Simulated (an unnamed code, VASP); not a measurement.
# Mg64Si33 at 2 levels of theory: results, times and hardware

The system is a supercell of composition Mg64Si33 with a charge of −2 per cell. A run at the HSE06 level (97 atoms, 1×1×1 shifted k mesh) needed 38 s in the unnamed code, on one NVIDIA GB200 GPU and 8 threads of an Arm Neoverse V2.

Cell: 97 atoms, edges of 12.649 Å, angles of 90°, 20.87 Å³ per atom. Single point with forces, populations and analysis of states, computed with the unnamed code. Settings: plane waves to 420 eV with PAW; a 1×1×1 shifted k mesh; no spin polarisation; symmetry off. HSE06 took 38 s on one NVIDIA GB200 GPU and 8 threads of an Arm Neoverse V2. Result: largest force 0.159 eV/Å.

At one k point in this cell, the results of HSE06 may be off.

The cell is the same as above. Single point with forces, stress and fields on a grid, run with VASP 6.6.1. Settings: plane waves to 520 eV with PAW (Mg, Si); a 1×1×1 shifted k mesh; no spin polarisation; symmetry off; PBEsol. Result: no gap, largest force 0.235 eV/Å.

A busy host probably lengthened the run of PBEsol.

The HSE06 run was launched with `dft run in.yaml --threads 8 --pin off --max-ram 118750MiB --runs-dir r --events-out ev --progress --plain --backend cuda --devices 0, --max-vram 170GiB`.

Times are wall-clock times, each measured once on a host shared with other jobs, which makes it rough. Other jobs may have used the GPU too. The unnamed code was a development build of December 2026, and later builds may differ in speed. The 1×1×1 mesh is coarse, and a denser one would cost more. Results belong to these settings; their convergence is not shown here.
